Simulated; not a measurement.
# How long does CCSD(T) take for SiNH6F?

SiNH6F has 9 atoms, and is taken here as neutral and with spin multiplicity 1. A run at the CCSD(T)/def2-TZVPP level (188 basis functions) took 48 s, on 2 threads of an Arm Neoverse V1.

Neighbour distances: Si–N 1.71 Å, Si–H 1.48 to 1.51 Å, F–H 0.93 Å, N–H 1.01 Å. No bond of normal length joins SiNH5 and HF, which come within 1.70 Å. Single points, run with an electronic-structure code. Each run used 2 threads of an Arm Neoverse V1.

| Method | Basis | Energy (hartree) | Correlation energy (hartree) | HOMO–LUMO gap (eV) | Wall time | Notes |
| --- | --- | --- | --- | --- | --- | --- |
| LDA | def2-TZVPP (188 functions) | −445.49244 | – | – | 1.0 s |  |
| PBE-D4 | def2-TZVPP (188 functions) | −447.47572 | – | – | 1.6 s |  |
| B97M-V | def2-TZVPP (188 functions) | −447.67311 | – | – | 7.5 s |  |
| r²SCAN-D4 | def2-TZVPP (188 functions) | −447.69389 | – | – | 3.0 s |  |
| HF | STO-3G (25 functions) | −440.81219 | – | – | 0.10 s |  |
| B3LYP-D4 | def2-TZVPP (188 functions) | −447.83540 | – | – | 2.5 s |  |
| PBE0-D4 | def2-TZVPP (188 functions) | −447.51230 | – | 7.84 | 2.4 s |  |
| ωB97M-V | def2-TZVPP (188 functions) | −447.71117 | – | – | 7.0 s |  |
| B2PLYP | def2-TZVPP (188 functions) | −447.57584 | – | – | 4.6 s | 7 frozen orbitals |
| MP2 | def2-QZVPP (364 functions) | −447.11183 | −0.67847 | – | 15 s | 7 frozen orbitals |
| RPA@PBE | def2-TZVPP (188 functions) | −447.41238 | −1.03424 | – | 3.9 s | 7 frozen orbitals |
| CCSD(T) | def2-TZVPP (188 functions) | −447.09503 | −0.67867 | – | 48 s | 7 frozen orbitals |

On like hardware and at like settings, B2PLYP/def2-TZVPP took about 2.9 times as long as PBE-D4/def2-TZVPP, RPA@PBE/def2-TZVPP about 2.4 times and CCSD(T)/def2-TZVPP about 30 times. No ratio to PBE-D4/def2-TZVPP is drawn for MP2/def2-QZVPP, since the runs differ in settings.

The CCSD(T)/def2-TZVPP run was launched with `dft run in.yaml --threads 2 --pin off --events-out ev --progress --plain --max-ram 4352MiB`.

Each time is the wall time of a single run on a shared host, where other jobs can slow it. The times of the program are those of a development build of December 2026. Unless noted, its times include a search for a lower state from other starts. The results hold for the settings shown, and need not be converged.
